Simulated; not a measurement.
# MgAlSiNH2: results and run times by method

MgAlSiNH2 has 6 atoms, and is taken here as neutral and with spin multiplicity 1. A run at the CCSD(T)/def2-TZVPP level (175 basis functions) finished in 91 s, on 2 threads of an AMD EPYC 7R43 (Zen 3). Every run below took under five minutes.

Neighbour distances include: Al–Si 2.70 Å, Mg–Si 2.64 Å, Mg–Al 2.69 Å, Si–N 1.71 Å. Single points, computed with an electronic-structure code. Settings: def2-TZVPP (175 functions). Each one ran with 2 threads of an AMD EPYC 7R43 (Zen 3).
- PBE-D4: 5.5 s; energy −787.49269 hartree
- r²SCAN-D4: 8.5 s; energy −787.83846 hartree
- B3LYP-D4: 5.5 s; energy −788.02070 hartree
- PBE0-D4: 6.0 s; energy −787.54795 hartree, HOMO–LUMO gap 2.22 eV
- ωB97M-V: 19 s; energy −787.87977 hartree
- CCSD(T) (12 frozen orbitals): 91 s; energy −786.69582 hartree, correlation energy −0.65732 hartree

At the same numerical settings on the same kind of machine, r²SCAN-D4 took about 1.5 times as long as PBE-D4, ωB97M-V about 3.4 times and CCSD(T) about 16 times.

The CCSD(T) run was launched with `dft run in.yaml --threads 2 --pin off --events-out ev --progress --plain --max-ram 4352MiB`.

Each time is the wall time of a single run on a host shared with other jobs, which makes it rough. The program was a development build of December 2026, and later builds may differ in speed. Unless noted, its times include a search for a lower state from other starts. The results hold for the settings shown, and need not be converged.
